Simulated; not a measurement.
# Timings for CH3AlBr: HF and r²SCAN

CH3AlBr (SMILES [CH][AlH2-][Br]) has 6 atoms, and is taken here with a charge of −1 and with spin multiplicity 1. A run at the r²SCAN-D4/def2-SVPD level (109 basis functions) needed 1.8 s, on 2 threads of an Arm Neoverse V1.

Neighbour distances: Al–Br 2.32 Å, Al–C 1.95 Å, Al–H 1.60 Å, C–H 1.10 Å. Single points, computed with an electronic-structure code. Each one ran with 2 threads of an Arm Neoverse V1.

| Method | Basis | Energy (hartree) | Wall time | Notes |
| --- | --- | --- | --- | --- |
| r²SCAN-D4 | def2-SVPD (109 functions) | −2855.97273 | 1.8 s | no search from other starts |
| HF | STO-3G (35 functions) | −2822.61345 | 0.18 s |  |

No ratio is drawn from the two times, since the runs differ in settings.

The r²SCAN-D4/def2-SVPD run was launched with `dft run input.yaml --threads 2 --pin off --max-ram 4350MiB --events-out events.jsonl --progress --plain --runs-dir runs`.

Times are wall-clock times, each measured once on a host shared with other jobs, which makes it rough. The times of the program are those of a development build of December 2026. Unless noted, its times include a search for a lower state from other starts. The results hold for the settings shown, and need not be converged.
